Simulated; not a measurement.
# Timings for C3H5FO2Si: r²SCAN, CCSD(T) and more

C3H5FO2Si (SMILES FC1=COCO[SiH2]1) has 12 atoms, and is taken here as neutral and with spin multiplicity 1. A run at the CCSD(T)/def2-SVP level (127 basis functions) took 19 s, on 2 threads of an Intel Xeon. Every run below took under a minute.

Neighbour distances include: Si–O 1.69 Å, Si–C 1.87 Å, C–F 1.36 Å, C–O 1.36 to 1.42 Å. Single points, run with an electronic-structure code. Hardware for each run: 2 threads of an Intel Xeon.

| Method | Basis | Energy (hartree) | Correlation energy (hartree) | Wall time | Notes |
| --- | --- | --- | --- | --- | --- |
| MP2 | def2-TZVPP (298 functions) | −656.07487 | −1.30270 | 14 s | 11 frozen orbitals |
| CCSD(T) | def2-SVP (127 functions) | −655.32939 | −1.10513 | 19 s | 11 frozen orbitals |

No cost ratio is given, since the runs differ in settings.

Another geometry was used too. Neighbour distances include: Si–O 1.64 Å, Si–C 1.88 Å, C–F 1.36 Å, C–O 1.36 to 1.40 Å. Single point, computed with an electronic-structure code. Settings: def2-SVP (127 functions); no search from other starts. r²SCAN-D4 took 2.6 s on 2 threads of an Intel Xeon. Result: energy −656.51448 hartree.

The CCSD(T)/def2-SVP run was launched with `dft run input.yaml --threads 2 --pin off --max-ram 4350MiB --events-out events.jsonl --progress --plain --runs-dir runs`.

Each time is the wall time of a single run on a host shared with other jobs, which makes it rough. The times of the program are those of a development build of December 2026. Unless noted, its times include a search for a lower state from other starts. Results belong to these settings; their convergence is not shown here.
